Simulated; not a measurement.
# Timings for CH4O4W: r²SCAN and PBE0

CH4O4W has 10 atoms, and is taken here with a charge of +1 and with spin multiplicity 2. A run at the PBE0/def2-TZVP level (219 basis functions) needed 8.0 s, on 8 threads of an Arm Neoverse V2. Every run below took under a minute.

Neighbour distances: W–O 1.71 to 1.88 Å, C–O 1.41 Å, O–H 0.96 Å, C–H 1.09 Å. Single point with forces, computed with an electronic-structure code. Settings: def2-TZVP (219 functions); unrestricted; core potential. PBE0 took 8.0 s on 8 threads of an Arm Neoverse V2. Result: energy −408.07619 hartree.

Another geometry was used too. Neighbour distances include: W–O 1.57 to 1.73 Å, W–C 2.84 Å, C–O 1.29 Å, W–H 2.39 Å. The geometry need not be a minimum. Single point, computed with an electronic-structure code. Settings: def2-TZVP (219 functions); unrestricted; core potential. r²SCAN took 37 s on 4 threads of an Arm Neoverse V1. Result: energy −408.20229 hartree.

The PBE0 run was launched with `dft run in.yaml --threads 8 --pin off --events-out ev --progress --plain --max-ram 18278MiB`.

Each time is the wall time of a single run on a host shared with other jobs, which makes it rough. The program was a development build of December 2026, and later builds may differ in speed. Unless noted, its times include a search for a lower state from other starts. The results hold for the settings shown, and need not be converged.
